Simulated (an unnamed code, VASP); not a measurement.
# Ga3BSb2 at 2 levels of theory: results, times and hardware

The system is a crystal of composition Ga3BSb2. A run at the r²SCAN level (6 atoms, 8×8×4 k mesh) took 2.5 min in the unnamed code, on 1 thread of an Intel Xeon at 2.5 GHz (Skylake/Cascade Lake).

Starting cell: 6 atoms, space group Pmm2, edges of 3.794, 4.169 and 8.386 Å, angles of 90°, 22.11 Å³ per atom. Relaxation of cell and atoms, computed with VASP 6.6.1. Settings: plane waves to 500 eV with PAW (B, Ga_d, Sb); an 8×8×4 k mesh; no spin polarisation; PBE. Result: relaxed volume 21.57 Å³/atom, no gap.

Another cell: 6 atoms, space group Pmm2, edges of 4.300, 3.670 and 8.219 Å, angles of 90°, 21.62 Å³ per atom. Single point with forces and stress, computed with the unnamed code. Settings: plane waves to 500 eV with PAW; an 8×8×4 k mesh; no spin polarisation. r²SCAN took 2.5 min on 1 thread of an Intel Xeon at 2.5 GHz (Skylake/Cascade Lake). Result: no gap, pressure −1.6 GPa, largest force 0.182 eV/Å.

The r²SCAN run was launched with `dft run input.yaml --threads 1 --pin off --max-ram 2560MiB --backend cpu --events-out ev --progress --plain --runs-dir out`.

Each time is the wall time of a single run on a shared host, where other jobs can slow it. The times of the unnamed code are those of a development build of December 2026. Results belong to these settings; their convergence is not shown here.
